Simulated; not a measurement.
# Sn3H5: results and run times by method

Sn3H5 has 8 atoms, and is taken here as neutral and with spin multiplicity 4, which need not be its ground state. A run at the CCSD(T)/def2-SVP level (103 basis functions) needed 40 s, on 4 threads of an Arm Neoverse V1, building on an earlier run. Every run below took under a minute.

Neighbour distances: Sn–Sn 2.83 to 2.84 Å, Sn–H 1.74 to 1.77 Å. Single points, run with an electronic-structure code. Settings: unrestricted; no search from other starts; core potential; started from an earlier run. Hardware for each run: 4 threads of an Arm Neoverse V1.

| Method | Basis | Energy (hartree) | Correlation energy (hartree) | Wall time | Notes |
| --- | --- | --- | --- | --- | --- |
| PBE-D4 | def2-TZVP (180 functions) | −645.81585 | – | 3.4 s |  |
| r²SCAN-D4 | def2-TZVP (180 functions) | −646.07227 | – | 8.5 s |  |
| PBE0-D4 | def2-TZVP (180 functions) | −645.84838 | – | 6.5 s |  |
| r²SCAN0-D4 | def2-TZVP (180 functions) | −645.99068 | – | 12 s |  |
| ωB97M-V | def2-TZVP (180 functions) | −645.65738 | – | 20 s |  |
| MP2 | def2-TZVP (180 functions) | −643.82602 | −0.91115 | 4.7 s | 12 frozen orbitals |
| CCSD(T) | def2-SVP (103 functions) | −643.24901 | −0.35652 | 40 s | 12 frozen orbitals |

No ratio to PBE-D4/def2-TZVP is drawn for the higher levels, because of different settings or a start from an earlier run.

The CCSD(T)/def2-SVP run was launched with `dft run in.yaml --threads 4 --pin off --events-out ev --progress --plain --max-ram 4787MiB`.

Each time is the wall time of a single run on a shared host, where other jobs can slow it. The times of the program are those of a development build of December 2026. The results hold for the settings shown, and need not be converged.
